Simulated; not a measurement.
# BSiH2O3Br: results and run times by method

BSiH2O3Br (SMILES O=[Si](Br)OBO) has 8 atoms, and is taken here as neutral and with spin multiplicity 1. A run at the r²SCAN-D4/def2-SVP level (116 basis functions) needed 3.3 s, on 2 threads of an Intel Xeon Platinum 8259CL (Cascade Lake). Every run below took under ten seconds.

Neighbour distances include: Si–Br 2.17 Å, Si–O 1.50 to 1.58 Å, B–O 1.32 to 1.35 Å, O–H 0.96 Å. Single points, run with an electronic-structure code. Each run used 2 threads of an Intel Xeon Platinum 8259CL (Cascade Lake).

| Method | Basis | Energy (hartree) | HOMO–LUMO gap (eV) | Wall time | Notes |
| --- | --- | --- | --- | --- | --- |
| r²SCAN-D4 | def2-SVP (116 functions) | −3114.80619 | 5.45 | 3.3 s | no search from other starts |
| HF | STO-3G (49 functions) | −3077.44142 | – | 0.63 s |  |

No cost ratio is given, since the runs differ in settings.

The r²SCAN-D4/def2-SVP run was launched with `dft run input.yaml --threads 2 --pin off --max-ram 4350MiB --events-out events.jsonl --progress --plain --runs-dir runs`.

Times are wall-clock times, each measured once on a shared host, where other jobs can slow it. The times of the program are those of a development build of December 2026. Unless noted, its times include a search for a lower state from other starts. The results hold for the settings shown, and need not be converged.
